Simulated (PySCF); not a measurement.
# C5H5F at 5 levels of theory: results, times and hardware

C5H5F (SMILES FC12C=CC1C2) has 11 atoms, and is taken here as neutral and with spin multiplicity 1. An NMR calculation at the B3LYP/pcSseg-2 level (286 basis functions) needed 30 s in PySCF, on 1 thread of an Arm Neoverse V2. Every run below took under a minute.

Neighbour distances: C–F 1.34 Å, C–C 1.34 to 1.53 Å, C–H 1.09 to 1.10 Å. NMR calculations, computed with PySCF 2.14.0 (with in-house routines). Settings: pcSseg-2 (286 functions); density fitting. Each one ran with 1 thread of an Arm Neoverse V2.
- BLYP: 41 s; mean C shielding 76.8 ppm, mean H shielding 27.36 ppm, HOMO–LUMO gap 3.89 eV
- PBE: 40 s; mean C shielding 81.4 ppm, mean H shielding 27.12 ppm, HOMO–LUMO gap 3.88 eV
- B3LYP: 30 s; mean C shielding 81.4 ppm, mean H shielding 27.38 ppm, HOMO–LUMO gap 5.63 eV
- PBE0: 28 s; mean C shielding 86.8 ppm, mean H shielding 27.21 ppm, HOMO–LUMO gap 6.06 eV
- WP04: 29 s; mean C shielding 74.6 ppm, mean H shielding 27.69 ppm, HOMO–LUMO gap 5.15 eV

With matching settings and hardware, PBE0 took about 0.69 times as long as PBE. A ratio under one can come from fewer iterations or a quieter host.

Each time is the wall time of a single run on a shared host, where other jobs can slow it. The results hold for the settings shown, and need not be converged.
